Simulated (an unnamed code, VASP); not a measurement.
# The cost of calculations on Cs3YBr6

The system is a crystal of composition Cs3YBr6. A relaxation of cell and atoms at the r²SCAN+rVV10 level (10 atoms, 4×4×4 k mesh) took 4.6 min in the unnamed code, on 4 threads of an Intel Xeon at 2.5 GHz (Skylake/Cascade Lake).

Starting cell: 10 atoms, space group I4/mmm, edges of 8.836 Å, angles of 119.5°, 119.5° and 91°, 49.17 Å³ per atom. Relaxation of cell and atoms, run with the unnamed code. Further output: fields on a grid. Settings: plane waves to 500 eV with PAW; a 4×4×4 k mesh; no spin polarisation. r²SCAN+rVV10 took 4.6 min on 4 threads of an Intel Xeon at 2.5 GHz (Skylake/Cascade Lake). Result: relaxed volume 49.43 Å³/atom, gap 4.09 eV.

The cell is the same as at the start above. Single point with forces and stress, run with VASP 6.6.1. Settings: plane waves to 500 eV with PAW (Br, Cs_sv, Y_sv); a 4×4×4 k mesh; no spin polarisation; PBEsol. Result: gap 3.69 eV, pressure 0.0 GPa, largest force 0.009 eV/Å.

The r²SCAN+rVV10 run was launched with `dft run input.yaml --threads 4 --pin off --max-ram 4608MiB --backend cpu --events-out ev --progress --plain --runs-dir out`.

Each time is the wall time of a single run on a host shared with other jobs, which makes it rough. The times of the unnamed code are those of a development build of December 2026. Gaps are read on the k mesh, which can miss the band edges. Results belong to these settings; their convergence is not shown here.
